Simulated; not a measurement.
# What BLYP and CCSD(T) cost for Si2PH5S

Si2PH5S (SMILES S[SiH]1[SiH2]P1) has 9 atoms, and is taken here as neutral and with spin multiplicity 1. A run at the CCSD(T)/def2-TZVPP level (238 basis functions) took 85 s, on 2 threads of an Intel Xeon 6975P-C (Granite Rapids). Every run below took under five minutes.

Neighbour distances include: Si–S 2.12 Å, Si–P 2.27 to 2.29 Å, Si–Si 2.26 Å, S–H 1.35 Å. Single points, computed with an electronic-structure code. Each run used 2 threads of an Intel Xeon 6975P-C (Granite Rapids).

| Method | Basis | Energy (hartree) | Correlation energy (hartree) | HOMO–LUMO gap (eV) | Dipole (D) | Wall time | Notes |
| --- | --- | --- | --- | --- | --- | --- | --- |
| BLYP-D4 | def2-TZVPP (238 functions) | −1321.59506 | – | 4.33 | – | 1.8 s |  |
| revPBE-D4 | def2-TZVPP (238 functions) | −1321.36879 | – | 4.33 | – | 1.9 s |  |
| B97M-V | def2-TZVPP (238 functions) | −1321.26677 | – | 4.67 | – | 7.5 s |  |
| r²SCAN-D4 | def2-TZVPP (238 functions) | −1321.49412 | – | 4.72 | 0.92 | 4.1 s | also forces |
| HSE06-D4 | def2-TZVPP (238 functions) | −1321.06674 | – | 5.34 | – | 3.4 s |  |
| LC-ωPBE | def2-TZVPP (238 functions) | −1321.18875 | – | 10.66 | – | 2.5 s |  |
| PBE0-D4 | def2-TZVPP (238 functions) | −1321.09497 | – | 6.10 | – | 3.1 s |  |
| B2PLYP | def2-TZVPP (238 functions) | −1321.09376 | – | – | – | 4.8 s | 20 frozen orbitals |
| MP2 | def2-QZVPP (430 functions) | −1319.75387 | −0.61860 | – | – | 17 s | 20 frozen orbitals |
| RPA@PBE | def2-TZVPP (238 functions) | −1320.07448 | −1.03829 | – | – | 3.8 s | 20 frozen orbitals |
| CCSD(T) | def2-TZVPP (238 functions) | −1319.76242 | −0.66538 | – | – | 85 s | 20 frozen orbitals |

On like hardware and at like settings, B2PLYP/def2-TZVPP took about 2.7 times as long as BLYP-D4/def2-TZVPP, RPA@PBE/def2-TZVPP about 2.1 times and CCSD(T)/def2-TZVPP about 47 times. No ratio to BLYP-D4/def2-TZVPP is drawn for r²SCAN-D4/def2-TZVPP or MP2/def2-QZVPP, since the runs differ in settings.

The CCSD(T)/def2-TZVPP run was launched with `dft run in.yaml --threads 2 --pin off --events-out ev --progress --plain --max-ram 4352MiB`.

Each time is the wall time of a single run on a host shared with other jobs, which makes it rough. The program was a development build of December 2026, and later builds may differ in speed. Unless noted, its times include a search for a lower state from other starts. The results hold for the settings shown, and need not be converged.
